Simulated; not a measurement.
# C3H7AlS: results and run times by method

C3H7AlS has 12 atoms, and is taken here as neutral and with spin multiplicity 1. A run at the CCSD(T)/def2-TZVPP level (275 basis functions) took 1.9 min, on 4 threads of an AMD EPYC 7B13 (Zen 3).

Neighbour distances include: Al–S 2.39 Å, C–S 1.86 Å, Al–C 1.91 to 1.93 Å, C–C 1.49 to 1.55 Å. Single points, computed with an electronic-structure code. Each run used 4 threads of an AMD EPYC 7B13 (Zen 3).

| Method | Basis | Energy (hartree) | Correlation energy (hartree) | HOMO–LUMO gap (eV) | Dipole (D) | Wall time | Notes |
| --- | --- | --- | --- | --- | --- | --- | --- |
| PBE-D4 | def2-TZVPP (275 functions) | −758.70092 | – | 3.62 | 1.07 | 2.5 s | also forces |
| r²SCAN-D4 | def2-TZVPP (275 functions) | −759.03843 | – | 4.09 | 1.10 | 4.4 s | also forces |
| B3LYP-D4 | def2-TZVPP (275 functions) | −759.22157 | – | 5.15 | 1.08 | 4.8 s | also forces |
| PBE0-D4 | def2-TZVPP (275 functions) | −758.77282 | – | 5.57 | – | 3.1 s |  |
| ωB97X-V | def2-TZVPP (275 functions) | −759.02782 | – | 9.61 | – | 7.0 s |  |
| B2PLYP | def2-TZVPP (275 functions) | −758.80105 | – | – | – | 5.5 s | 13 frozen orbitals |
| MP2 | def2-QZVPP (521 functions) | −757.97674 | −0.83254 | – | – | 23 s | 13 frozen orbitals |
| CCSD(T) | def2-TZVPP (275 functions) | −757.98672 | −0.86605 | – | – | 1.9 min | 13 frozen orbitals |

At the same numerical settings on the same kind of machine, r²SCAN-D4/def2-TZVPP took about 1.8 times as long as PBE-D4/def2-TZVPP, and B3LYP-D4/def2-TZVPP about 1.9 times. No ratio to PBE-D4/def2-TZVPP is drawn for the other higher levels, since the runs differ in settings.

The CCSD(T)/def2-TZVPP run was launched with `dft run in.yaml --threads 4 --pin off --events-out ev --progress --plain --max-ram 10444MiB`.

Times are wall-clock times, each measured once on a host shared with other jobs, which makes it rough. The program was a development build of December 2026, and later builds may differ in speed. Unless noted, its times include a search for a lower state from other starts. Results belong to these settings; their convergence is not shown here.
